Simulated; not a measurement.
# How long does r²SCAN take for BSi71N96?

The system is a supercell of composition BSi71N96 with a charge of +1 per cell. A run at the r²SCAN level (168 atoms, 1×1×1 k mesh) needed 24 s, on 8 threads of an Intel Xeon 6975P-C (Granite Rapids). Every run below took under a minute.

Cell: 168 atoms, edges of 13.273, 13.273 and 11.705 Å, angles of 90°, 90° and 120°, 10.63 Å³ per atom. Single points with forces, computed with an electronic-structure code. Settings: a 1×1×1 k mesh; no spin polarisation. Each run used 8 threads of an Intel Xeon 6975P-C (Granite Rapids).
- PBE (plane waves to 420 eV with PAW (an earlier set); started from an earlier run): 4.9 s; no gap, largest force 0.013 eV/Å
- r²SCAN (plane waves to 500 eV with PAW (an earlier set)): 24 s; no gap, largest force 0.277 eV/Å

No ratio is drawn from the two times, since the runs differ in settings.

The r²SCAN run was launched with `dft run input.yaml --threads 8 --pin off --max-ram 19783MiB --backend cpu --events-out ev --progress --plain --runs-dir out`.

Each time is the wall time of a single run on a host shared with other jobs, which makes it rough. The times of the program are those of a development build of December 2026. The 1×1×1 mesh is coarse, and a denser one would cost more. Results belong to these settings; their convergence is not shown here.
